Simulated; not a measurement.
# Timings for CH5AgGeO: r²SCAN, CCSD(T) and more

CH5AgGeO (SMILES [CH3][Ge+]([OH])[AgH-]) has 9 atoms, and is taken here as neutral and with spin multiplicity 1. A run at the CCSD(T)/def2-SVP level (116 basis functions) finished in 27 s, on 2 threads of an Intel Xeon at 2.7 GHz.

Neighbour distances include: Ag–Ge 2.51 Å, Ge–O 1.78 Å, Ge–C 1.98 Å, Ag–H 1.66 Å. Single points, run with an electronic-structure code. Settings: core potential. Each one ran with 2 threads of an Intel Xeon at 2.7 GHz.
- PBE0 (def2-TZVPD, 216 functions; also forces): 11 s; energy −2339.99581 hartree, HOMO–LUMO gap 3.20 eV, dipole 7.27 D
- MP2 (def2-TZVPP, 236 functions; 11 frozen orbitals): 9.6 s; energy −2338.54261 hartree, correlation energy −1.37645 hartree
- CCSD(T) (def2-SVP, 116 functions; 11 frozen orbitals): 27 s; energy −2337.68068 hartree, correlation energy −0.95928 hartree

No ratio to PBE0/def2-TZVPD is drawn for MP2/def2-TZVPP or CCSD(T)/def2-SVP, since the runs differ in settings.

Another geometry was used too. Neighbour distances include: Ag–Ge 2.60 Å, Ge–O 1.75 Å, Ge–C 2.04 Å, Ag–H 1.56 Å. Single point, run with an electronic-structure code. Settings: def2-SVP (116 functions); no search from other starts; core potential. r²SCAN-D4 took 2.2 s on 2 threads of an Intel Xeon at 2.7 GHz. Result: energy −2339.92882 hartree.

The CCSD(T)/def2-SVP run was launched with `dft run input.yaml --threads 2 --pin off --max-ram 4350MiB --events-out events.jsonl --progress --plain --runs-dir runs`.

Each time is the wall time of a single run on a host shared with other jobs, which makes it rough. The times of the program are those of a development build of December 2026. Unless noted, its times include a search for a lower state from other starts. The results hold for the settings shown, and need not be converged.
